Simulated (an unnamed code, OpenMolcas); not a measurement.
Timings for SeOF2: PBE, CCSD(T) and more

SeOF2 (SMILES O=[Se](F)F) has 4 atoms, and is taken here as neutral and with spin multiplicity 1. A run at the CCSD(T)/def2-QZVPP level (260 basis functions) finished in 4.5 s in the unnamed code, on one NVIDIA H100 GPU and 2 threads of an AMD EPYC 7R13 (Zen 3).

Neighbour distances: Se–F 1.73 Å, Se–O 1.58 Å. Single points, run with the unnamed code.

Method      Basis                       Energy (hartree)  Correlation energy (hartree)  HOMO–LUMO gap (eV)  Dipole (D)  Wall time  Hardware                                            Notes
LDA         def2-TZVPP (141 functions)  −2671.36994       –                             5.07                –           1.1 s      2 threads, AMD EPYC 7R13 (Zen 3)
revPBE-D4   def2-TZVPP (141 functions)  −2676.29150       –                             5.12                –           1.4 s      2 threads, AMD EPYC 7R13 (Zen 3)
B97M-V      def2-TZVPP (141 functions)  −2676.03262       –                             5.73                –           4.3 s      2 threads, AMD EPYC 7R13 (Zen 3)
r²SCAN-D4   def2-TZVPP (141 functions)  −2676.43971       –                             5.55                2.60        3.1 s      2 threads, AMD EPYC 7R13 (Zen 3)                    also forces
HSE06-D4    def2-TZVPP (141 functions)  −2676.00150       –                             6.71                –           2.4 s      2 threads, AMD EPYC 7R13 (Zen 3)
PBE0-D4     def2-TZVPP (141 functions)  −2676.00905       –                             7.50                –           2.0 s      2 threads, AMD EPYC 7R13 (Zen 3)
r²SCANh-D4  def2-TZVPP (141 functions)  −2676.41354       –                             6.45                –           3.3 s      2 threads, AMD EPYC 7R13 (Zen 3)
B2PLYP      def2-TZVPP (141 functions)  −2676.03586       –                             –                   –           4.8 s      2 threads, AMD EPYC 7R13 (Zen 3)                    12 frozen orbitals
RPA@PBE     def2-TZVPP (141 functions)  −2675.08141       −1.51627                      –                   –           3.7 s      2 threads, AMD EPYC 7R13 (Zen 3)                    12 frozen orbitals
CCSD(T)     def2-TZVPP (141 functions)  −2674.70127       −1.05730                      –                   –           2.3 s      1 × NVIDIA H100 + 2 threads, AMD EPYC 7R13 (Zen 3)  12 frozen orbitals
CCSD(T)     def2-QZVPP (260 functions)  −2675.11766       −1.40864                      –                   –           4.5 s      1 × NVIDIA H100 + 2 threads, AMD EPYC 7R13 (Zen 3)  12 frozen orbitals

No ratio to LDA/def2-TZVPP is drawn for the higher levels, because of different hardware or settings or possibly different loads on the hosts. A busy host probably lengthened the run of B2PLYP/def2-TZVPP.

Another geometry was used too. Neighbour distances: Se–F 1.83 Å, Se–O 1.52 Å. Single points, computed with OpenMolcas 26.06. Each run used 1 thread of an Arm Neoverse V2.

Method  Basis                    Energy (hartree)  Correlation energy (hartree)  HOMO–LUMO gap (eV)  Dipole (D)  Notes
BLYP    6-311G** (98 functions)  −2676.48547       –                             4.96                2.99        also forces
TPSS    6-311G** (98 functions)  −2676.40967       –                             5.12                2.97        also forces
B3LYP   6-31G* (80 functions)    −2676.13228       –                             6.87                3.00        Cartesian functions; also forces
MP2     6-311G** (98 functions)  −2674.40366       −0.90284                      –                   –           12 frozen orbitals
CCSD    6-31G* (74 functions)    −2673.97248       −0.80322                      –                   –           12 frozen orbitals

At the same numerical settings on the same kind of machine, TPSS/6-311G** took about as long as BLYP/6-311G**. No ratio to BLYP/6-311G** is drawn for B3LYP/6-31G*, MP2/6-311G** or CCSD/6-31G*, since the runs differ in settings.

Neighbour distances at the start: Se–F 1.79 Å, Se–O 1.61 Å. Geometry optimisations, computed with the unnamed code.

Method     Basis                       Energy (hartree)  Dipole (D)  Wall time  Hardware                                                 Notes
PBE-D4     def2-SVP (74 functions)     −2675.30230       2.53        2.2 s      2 threads, Intel Xeon Platinum 8488C (Sapphire Rapids)
r²SCAN-D4  def2-TZVPP (141 functions)  −2676.43999       2.66        16 s       4 threads, Intel Xeon at 2.5 GHz (Skylake/Cascade Lake)
HF         def2-SVP (74 functions)     −2672.96569       3.34        3.6 s      2 threads, Intel Xeon Platinum 8488C (Sapphire Rapids)
PBE0-D4    def2-TZVPP (141 functions)  −2676.00905       2.76        12 s       2 threads, Intel Xeon Platinum 8488C (Sapphire Rapids)
B2PLYP     def2-TZVPP (141 functions)  −2676.03618       –           89 s       4 threads, Intel Xeon at 2.5 GHz (Skylake/Cascade Lake)  12 frozen orbitals

No ratio to PBE-D4/def2-SVP is drawn for r²SCAN-D4/def2-TZVPP, PBE0-D4/def2-TZVPP or B2PLYP/def2-TZVPP, since the runs differ in hardware or settings.

The CCSD(T)/def2-QZVPP run was launched with:
    dft run in.yaml --threads 2 --pin off --events-out ev --progress --plain --max-ram 22528MiB --backend cuda --devices 0, --max-vram 18GiB

Times are wall-clock times, each measured once on a host shared with other jobs, which makes it rough. Other jobs may have used the GPU too. The unnamed code was a development build of December 2026, and later builds may differ in speed. Unless noted, its times include a search for a lower state from other starts. Results belong to these settings; their convergence is not shown here.
